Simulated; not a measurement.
What PBE and HSE06 cost for Si11AsHO24

The system is a supercell of composition Si11AsHO24 with a charge of +1 per cell. A run at the HSE06 level (37 atoms, 1×1×1 shifted k mesh) took 77 s, on 8 threads of an Arm Neoverse V1, building on an earlier run. Every run below took under five minutes.

Cell: 37 atoms, edges of 7.454, 7.454 and 10.042 Å, angles of 70.3°, 70.3° and 71.4°, 13.00 Å³ per atom. Single points with forces, computed with an electronic-structure code. Settings: a 1×1×1 shifted k mesh; spin-polarised; total moment held. Each run used 8 threads of an Arm Neoverse V1.

Method  Basis                         Gap (eV)  Largest force (eV/Å)  Net moment (μB)  Wall time  Notes
PBE     PAW (an earlier set), 550 eV  0.81      0.025                 1.00             9.5 s
r²SCAN  PAW (an earlier set), 500 eV  1.46      0.588                 1.00             13 s
HSE06   PAW (an earlier set), 420 eV  2.36      0.769                 1.00             77 s       started from an earlier run; also populations, field gradients and analysis of states

No ratio to PBE is drawn for r²SCAN or HSE06, since the runs differ in settings.

The HSE06 run was launched with:
    dft run input.yaml --threads 8 --pin off --max-ram 18841MiB --backend cpu --events-out ev --progress --plain --runs-dir out

Each time is the wall time of a single run on a shared host, where other jobs can slow it. The times of the program are those of a development build of December 2026. With spin, its times can include a search for a lower state. Gaps lie between the cell's highest filled and lowest empty level on the k mesh. The 1×1×1 mesh is coarse, and a denser one would cost more. The results hold for the settings shown, and need not be converged.
